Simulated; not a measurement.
# What HF and r²SCAN cost for CHMg2Te

CHMg2Te (SMILES [MgH][Te]1=[C][Mg]1) has 5 atoms, and is taken here as neutral and with spin multiplicity 2. A run at the r²SCAN-D4/def2-SVP level (81 basis functions) needed 3.6 s, on 1 thread of an Intel Xeon 6975P-C (Granite Rapids).

Neighbour distances: Mg–Te 2.56 to 3.21 Å, C–Te 2.14 Å, Mg–C 2.04 Å, Mg–H 1.65 Å. Single points, computed with an electronic-structure code. Settings: unrestricted. Hardware for each run: 1 thread of an Intel Xeon 6975P-C (Granite Rapids).
- r²SCAN-D4 (def2-SVP, 81 functions; no search from other starts; core potential): 3.6 s; energy −706.61704 hartree
- HF (STO-3G, 51 functions): 0.84 s; energy −6979.23648 hartree

No ratio is drawn from the two times, since the runs differ in settings. ⟨S²⟩ of the unrestricted determinant reaches 1.63, against 0.75 for a pure spin state.

The r²SCAN-D4/def2-SVP run was launched with `dft run input.yaml --threads 1 --pin off --max-ram 2610MiB --events-out events.jsonl --progress --plain --runs-dir runs`.

Each time is the wall time of a single run on a host shared with other jobs, which makes it rough. The program was a development build of December 2026, and later builds may differ in speed. Unless noted, its times include a search for a lower state from other starts. Results belong to these settings; their convergence is not shown here.
